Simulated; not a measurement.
# CH7OSSi at 2 levels of theory: results, times and hardware

CH7OSSi (SMILES O[SiH2]C[SH2+]) has 11 atoms, and is taken here with a charge of +1 and with spin multiplicity 1. A run at the r²SCAN-D4/def2-SVP level (99 basis functions) finished in 1.9 s, on 2 threads of an Arm Neoverse V1. Every run below took under ten seconds.

Neighbour distances include: C–S 1.82 Å, Si–O 1.63 Å, Si–C 1.95 Å, S–H 1.35 to 1.36 Å. Single points, run with an electronic-structure code. Hardware for each run: 2 threads of an Arm Neoverse V1.

| Method | Basis | Energy (hartree) | Wall time | Notes |
| --- | --- | --- | --- | --- |
| r²SCAN-D4 | def2-SVP (99 functions) | −804.55455 | 1.9 s | no search from other starts |
| HF | STO-3G (35 functions) | −793.92505 | 0.14 s |  |

No cost ratio is given, since the runs differ in settings.

The r²SCAN-D4/def2-SVP run was launched with `dft run input.yaml --threads 2 --pin off --max-ram 4350MiB --events-out events.jsonl --progress --plain --runs-dir runs`.

Each time is the wall time of a single run on a host shared with other jobs, which makes it rough. The program was a development build of December 2026, and later builds may differ in speed. Unless noted, its times include a search for a lower state from other starts. Results belong to these settings; their convergence is not shown here.
